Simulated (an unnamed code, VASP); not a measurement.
# La3Bi3: results and run times by method

The system is a slab of composition La3Bi3. A run at the r²SCAN level (6 atoms, 7×5×1 k mesh) took 47 min in VASP, with 1 MPI rank on an Intel Xeon.

Cell: 6 atoms, edges of 4.710, 6.662 and 20.710 Å, angles of 90°. Single point with forces, stress and fields on a grid, run with VASP 6.6.1. Settings: plane waves to 520 eV with PAW (Bi_d, La); a 7×5×1 k mesh; no spin polarisation. r²SCAN took 47 min with 1 MPI rank on an Intel Xeon. Result: largest force 0.023 eV/Å.

The time of r²SCAN includes a first step with PBE, which took 10 min.

Another structure of this composition, at the start: 6 atoms, edges of 4.710, 4.710 and 24.614 Å, angles of 90°, 90° and 120°. Relaxation of the atoms, computed with the unnamed code. Further output: fields on a grid. Settings: plane waves to 420 eV with PAW; a 9×9×1 k mesh; no spin polarisation; PBE. Result: no gap.

Each step of the r²SCAN run was launched with `mpirun -np 1 vasp_std > vasp.out`.

Each time is the wall time of a single run on a shared host, where other jobs can slow it. The results hold for the settings shown, and need not be converged.
